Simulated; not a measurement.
# How long does r²SCAN take for SiPSO?

SiPSO (SMILES O=P(=[Si])[S-]) has 4 atoms, and is taken here with a charge of −1 and with spin multiplicity 3, which need not be its ground state. A run at the r²SCAN-D4/def2-SVPD level (98 basis functions) needed 23 s, on 1 thread of an Intel Xeon at 2.5 GHz (Skylake/Cascade Lake).

Neighbour distances: P–S 2.01 Å, Si–P 2.24 Å, P–O 1.51 Å. Single points, computed with an electronic-structure code. Settings: unrestricted. Hardware for each run: 1 thread of an Intel Xeon at 2.5 GHz (Skylake/Cascade Lake).
- r²SCAN-D4 (def2-SVPD, 98 functions; no search from other starts): 23 s; energy −1103.79754 hartree
- HF (STO-3G, 32 functions): 31 s; energy −1089.23541 hartree

No cost ratio is given, since the runs differ in settings. ⟨S²⟩ of the unrestricted determinant reaches 2.89, against 2.00 for a pure spin state. A busy host probably lengthened the runs of r²SCAN-D4/def2-SVPD and HF/STO-3G.

The r²SCAN-D4/def2-SVPD run was launched with `dft run input.yaml --threads 1 --pin off --max-ram 2610MiB --events-out events.jsonl --progress --plain --runs-dir runs`.

Each time is the wall time of a single run on a shared host, where other jobs can slow it. The times of the program are those of a development build of December 2026. Unless noted, its times include a search for a lower state from other starts. The results hold for the settings shown, and need not be converged.
